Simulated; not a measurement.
# Si2NH: results and run times by method

Si2NH (SMILES [NH+]1=[Si]=[Si]1) has 4 atoms, and is taken here with a charge of +1 and with spin multiplicity 2. A run at the CCSD(T)/def2-TZVP level (111 basis functions) needed 27 s, on 1 thread of an Arm Neoverse V1. Every run below took under a minute.

Neighbour distances: Si–Si 2.61 Å, Si–N 1.74 Å, N–H 1.03 Å. Single points, run with an electronic-structure code. Settings: unrestricted. Hardware for each run: 1 thread of an Arm Neoverse V1.

| Method | Basis | Energy (hartree) | Correlation energy (hartree) | Wall time | Notes |
| --- | --- | --- | --- | --- | --- |
| PBE0 | def2-TZVPD (132 functions) | −633.75965 | – | 8.1 s | also forces |
| CCSD(T) | def2-TZVP (111 functions) | −633.06252 | −0.40108 | 27 s | 11 frozen orbitals |

No ratio is drawn from the two times, since the runs differ in settings.

Another geometry was used too. Neighbour distances: Si–Si 2.46 Å, Si–N 1.73 Å, N–H 1.01 Å. Single point, computed with an electronic-structure code. Settings: def2-SVP (55 functions); unrestricted; no search from other starts. r²SCAN-D4 took 1.1 s on 1 thread of an Intel Xeon 6975P-C (Granite Rapids). Result: energy −633.70928 hartree.

The CCSD(T)/def2-TZVP run was launched with `dft run input.yaml --threads 1 --pin off --max-ram 2610MiB --events-out events.jsonl --progress --plain --runs-dir runs`.

Times are wall-clock times, each measured once on a host shared with other jobs, which makes it rough. The program was a development build of December 2026, and later builds may differ in speed. Unless noted, its times include a search for a lower state from other starts. The results hold for the settings shown, and need not be converged.
